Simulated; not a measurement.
# The cost of calculations on C2H6N

C2H6N has 9 atoms, and is taken here with a charge of −1 and with spin multiplicity 1. A run at the CCSD(T)/def2-TZVPPD level (213 basis functions) finished in 68 s, on 2 threads of an Arm Neoverse V2.

Neighbour distances: C–N 1.51 to 1.52 Å, N–H 1.01 to 1.02 Å, C–H 1.10 to 1.11 Å. Single points, computed with an electronic-structure code. Settings: def2-TZVPPD (213 functions). Hardware for each run: 2 threads of an Arm Neoverse V2.

| Method | Energy (hartree) | Correlation energy (hartree) | HOMO–LUMO gap (eV) | Wall time | Notes |
| --- | --- | --- | --- | --- | --- |
| PBE-D4 | −134.30655 | – | – | 1.9 s |  |
| r²SCAN-D4 | −134.39387 | – | – | 4.3 s |  |
| B3LYP-D4 | −134.49816 | – | – | 2.6 s |  |
| PBE0-D4 | −134.31593 | – | 3.65 | 2.3 s |  |
| ωB97M-V | −134.40715 | – | – | 9.0 s |  |
| CCSD(T) | −134.19723 | −0.65377 | – | 68 s | 3 frozen orbitals |

At the same numerical settings on the same kind of machine, r²SCAN-D4 took about 2.2 times as long as PBE-D4, ωB97M-V about 4.6 times and CCSD(T) about 35 times. The highest filled level lies above zero in at least one run, where the extra charge is then held only by the finite basis.

The CCSD(T) run was launched with `dft run in.yaml --threads 2 --pin off --events-out ev --progress --plain --max-ram 4352MiB`.

Each time is the wall time of a single run on a shared host, where other jobs can slow it. The program was a development build of December 2026, and later builds may differ in speed. Unless noted, its times include a search for a lower state from other starts. Results belong to these settings; their convergence is not shown here.
